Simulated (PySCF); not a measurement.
# C2H7ClNPSi2 at 2 levels of theory: results, times and hardware

C2H7ClNPSi2 (SMILES N#C[SiH2]P[SiH2]CCl) has 14 atoms, and is taken here as neutral and with spin multiplicity 1. A TDDFT calculation at the PBE0/aug-cc-pVDZ level (240 basis functions) took 29 s in PySCF, on 1 thread of an Arm Neoverse V1. Every run below took under a minute.

Neighbour distances include: Si–P 2.24 to 2.25 Å, C–Cl 1.78 Å, Si–C 1.87 to 1.91 Å, C–N 1.15 Å. TDDFT calculation with polarisability, run with PySCF 2.14.0 (with in-house routines). Settings: aug-cc-pVDZ (240 functions); density fitting. PBE0 (3 singlets and 5 triplets; Tamm–Dancoff) took 29 s on 1 thread of an Arm Neoverse V1. Result: lowest singlet excitation 5.79 eV, HOMO–LUMO gap 6.86 eV.

Another geometry was used too. Neighbour distances include: Si–P 2.25 to 2.28 Å, C–Cl 1.79 Å, Si–C 1.86 to 1.89 Å, C–N 1.16 Å. TDDFT calculation with polarisability, run with PySCF 2.14.0 (with in-house routines). Settings: def2-SVPD (215 functions); density fitting; continuum solvent, acetonitrile. ωB97X-D (6 singlets) took 38 s on 1 thread of an Arm Neoverse V1. Result: lowest singlet excitation 6.05 eV, HOMO–LUMO gap 10.20 eV.

Times are wall-clock times, each measured once on a host shared with other jobs, which makes it rough. The results hold for the settings shown, and need not be converged.
